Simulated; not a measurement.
# How long does CCSD(T) take for C3H10N2Si2?

C3H10N2Si2 (SMILES C[SiH](N)C([SiH3])C#N) has 17 atoms, and is taken here as neutral and with spin multiplicity 1. A run at the CCSD(T)/def2-SVP level (156 basis functions) needed 59 s, on 2 threads of an Intel Xeon at 2.7 GHz. Every run below took under a minute.

Neighbour distances include: Si–N 1.73 Å, Si–C 1.87 to 1.92 Å, C–N 1.17 Å, C–C 1.44 Å. Single points, run with an electronic-structure code. Each run used 2 threads of an Intel Xeon at 2.7 GHz.
- MP2 (def2-TZVPP, 379 functions; 15 frozen orbitals): 29 s; energy −807.50136 hartree, correlation energy −1.15360 hartree
- CCSD(T) (def2-SVP, 156 functions; 15 frozen orbitals): 59 s; energy −806.91720 hartree, correlation energy −1.04141 hartree

No cost ratio is given, since the runs differ in settings.

Another geometry was used too. Neighbour distances include: Si–N 1.72 Å, Si–C 1.90 to 1.92 Å, C–N 1.15 Å, C–C 1.42 Å. Single point, run with an electronic-structure code. Settings: def2-SVP (156 functions); no search from other starts. r²SCAN-D4 took 3.3 s on 2 threads of an Intel Xeon at 2.7 GHz. Result: energy −808.31178 hartree.

The CCSD(T)/def2-SVP run was launched with `dft run input.yaml --threads 2 --pin off --max-ram 5220MiB --events-out events.jsonl --progress --plain --runs-dir runs`.

Each time is the wall time of a single run on a shared host, where other jobs can slow it. The program was a development build of December 2026, and later builds may differ in speed. Unless noted, its times include a search for a lower state from other starts. The results hold for the settings shown, and need not be converged.
